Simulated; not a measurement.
The cost of calculations on C2H3ClSi

C2H3ClSi has 7 atoms, and is taken here with a charge of +1 and with spin multiplicity 2. A run at the CCSD(T)/def2-SVP level (79 basis functions) took 14 s, on 1 thread of an Arm Neoverse V2. Every run below took under a minute.

Neighbour distances include: C–Cl 1.62 Å, Si–C 1.86 to 2.07 Å, C–C 1.29 Å, Si–H 1.48 Å. Single points, computed with an electronic-structure code. Settings: def2-SVP (79 functions); unrestricted. Each run used 1 thread of an Arm Neoverse V2.

Method   Energy (hartree)  Correlation energy (hartree)  Wall time  Notes
PBE      −826.56925        –                             3.6 s
SVWN5    −823.64201        –                             1.7 s
r²SCAN   −826.90080        –                             8.1 s
HF       −825.22383        –                             3.3 s
B3LYP    −827.03553        –                             4.5 s
PBE0-D4  −826.63832        –                             4.8 s
ωB97M-V  −826.92106        –                             21 s
B2PLYP   −826.64015        –                             4.8 s      12 frozen orbitals
MP2      −825.68685        −0.46303                      3.0 s      12 frozen orbitals
RPA@PBE  −825.97476        −0.79203                      6.3 s      12 frozen orbitals
CCSD(T)  −825.75019        −0.52636                      14 s       12 frozen orbitals

No ratio to PBE is drawn for the higher levels, because of different settings or searches for a lower state. MP2 gives 88 % of the correlation energy of CCSD(T).

The CCSD(T) run was launched with:
    dft run molecule.yaml --threads 1 --pin off --max-ram 3480MiB --events-out events.jsonl --progress --plain --runs-dir runs

Times are wall-clock times, each measured once on a shared host, where other jobs can slow it. The times of the program are those of a development build of December 2026. Unless noted, its times include a search for a lower state from other starts. Results belong to these settings; their convergence is not shown here.
